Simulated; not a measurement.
# SiH3SeO: results and run times by method

SiH3SeO (SMILES O[SiH2][Se-]) has 6 atoms, and is taken here with a charge of −1 and with spin multiplicity 1. A run at the CCSD(T)/def2-TZVPPD level (196 basis functions) needed 53 s, on 2 threads of an Intel Xeon Platinum 8488C (Sapphire Rapids).

Neighbour distances: Si–Se 2.17 Å, Si–O 1.69 Å, Si–H 1.51 Å, O–H 0.96 Å. Single points, computed with an electronic-structure code. Settings: def2-TZVPPD (196 functions). Each one ran with 2 threads of an Intel Xeon Platinum 8488C (Sapphire Rapids).
- PBE-D4: 1.8 s; energy −2767.67128 hartree
- r²SCAN-D4: 3.1 s; energy −2768.18815 hartree
- B3LYP-D4: 3.1 s; energy −2768.32976 hartree
- PBE0-D4: 2.6 s; energy −2767.77666 hartree, HOMO–LUMO gap 4.39 eV
- ωB97M-V: 8.0 s; energy −2768.07950 hartree
- CCSD(T) (15 frozen orbitals): 53 s; energy −2766.25462 hartree, correlation energy −0.69666 hartree

With matching settings and hardware, r²SCAN-D4 took about 1.8 times as long as PBE-D4, ωB97M-V about 4.6 times and CCSD(T) about 30 times.

The CCSD(T) run was launched with `dft run in.yaml --threads 2 --pin off --events-out ev --progress --plain --max-ram 4352MiB`.

Times are wall-clock times, each measured once on a host shared with other jobs, which makes it rough. The times of the program are those of a development build of December 2026. Unless noted, its times include a search for a lower state from other starts. Results belong to these settings; their convergence is not shown here.
